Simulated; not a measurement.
# The cost of calculations on GeNH2SF

GeNH2SF (SMILES [F][Ge]1=[SH][NH]1) has 6 atoms, and is taken here as neutral and with spin multiplicity 1. A run at the r²SCAN-D4/def2-SVP level (88 basis functions) finished in 1.6 s, on 2 threads of an Arm Neoverse V1.

Neighbour distances include: Ge–S 2.51 Å, Ge–F 1.86 Å, Ge–N 1.88 Å, N–S 1.69 Å. Single points, run with an electronic-structure code. Each run used 2 threads of an Arm Neoverse V1.
- r²SCAN-D4 (def2-SVP, 88 functions; no search from other starts): 1.6 s; energy −2630.39628 hartree
- HF (STO-3G, 39 functions): 0.20 s; energy −2597.80911 hartree

No cost ratio is given, since the runs differ in settings.

The r²SCAN-D4/def2-SVP run was launched with `dft run input.yaml --threads 2 --pin off --max-ram 4350MiB --events-out events.jsonl --progress --plain --runs-dir runs`.

Each time is the wall time of a single run on a shared host, where other jobs can slow it. The program was a development build of December 2026, and later builds may differ in speed. Unless noted, its times include a search for a lower state from other starts. The results hold for the settings shown, and need not be converged.
